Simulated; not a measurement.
# The cost of calculations on CH4GeSi

CH4GeSi has 7 atoms, and is taken here as neutral and with spin multiplicity 1. A run at the CCSD(T)/def2-TZVPP level (177 basis functions) finished in 42 s, on 2 threads of an Arm Neoverse V2. Every run below took under a minute.

Neighbour distances include: Ge–Si 2.15 Å, Ge–C 1.96 Å, Ge–H 1.77 Å, Si–H 1.68 Å. Single points, run with an electronic-structure code. Settings: def2-TZVPP (177 functions). Each one ran with 2 threads of an Arm Neoverse V2.
- PBE-D4: 1.9 s; energy −2406.44935 hartree
- r²SCAN-D4: 4.3 s; energy −2406.89805 hartree
- B3LYP-D4: 2.8 s; energy −2407.03692 hartree
- PBE0-D4: 2.8 s; energy −2406.52856 hartree, HOMO–LUMO gap 3.98 eV
- ωB97M-V: 9.0 s; energy −2406.79242 hartree
- CCSD(T) (15 frozen orbitals): 42 s; energy −2405.02223 hartree, correlation energy −0.59685 hartree

With matching settings and hardware, r²SCAN-D4 took about 2.2 times as long as PBE-D4, ωB97M-V about 4.7 times and CCSD(T) about 22 times.

The CCSD(T) run was launched with `dft run in.yaml --threads 2 --pin off --events-out ev --progress --plain --max-ram 4352MiB`.

Each time is the wall time of a single run on a shared host, where other jobs can slow it. The times of the program are those of a development build of December 2026. Unless noted, its times include a search for a lower state from other starts. The results hold for the settings shown, and need not be converged.
